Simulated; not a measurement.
# How long does PBE0 take for GaSiH2O?

GaSiH2O (SMILES [O+]1=[Ga-2][SiH2]1) has 5 atoms, and is taken here with a charge of −1 and with spin multiplicity 3, which need not be its ground state. A run at the PBE0/def2-TZVPD level (155 basis functions) took 46 s, on 1 thread of an Intel Xeon at 2.5 GHz (Skylake/Cascade Lake). Every run below took under a minute.

Neighbour distances: Ga–Si 2.56 Å, Ga–O 1.91 Å, Si–O 1.74 Å, Si–H 1.53 Å. Single point, run with an electronic-structure code. Settings: def2-TZVPD (155 functions); unrestricted. PBE0 took 46 s on 1 thread of an Intel Xeon at 2.5 GHz (Skylake/Cascade Lake). Result: energy −2290.36166 hartree.

Another geometry was used too. Neighbour distances: Ga–Si 2.44 Å, Ga–O 1.83 Å, Si–O 1.72 Å, Si–H 1.53 Å. Single point, computed with an electronic-structure code. Settings: def2-SVPD (101 functions); unrestricted; no search from other starts. r²SCAN-D4 took 10 s on 1 thread of an Intel Xeon at 2.5 GHz (Skylake/Cascade Lake). Result: energy −2290.30415 hartree.

The PBE0/def2-TZVPD run was launched with `dft run input.yaml --threads 1 --pin off --max-ram 2610MiB --events-out events.jsonl --progress --plain --runs-dir runs`.

Each time is the wall time of a single run on a host shared with other jobs, which makes it rough. The program was a development build of December 2026, and later builds may differ in speed. Unless noted, its times include a search for a lower state from other starts. The results hold for the settings shown, and need not be converged.
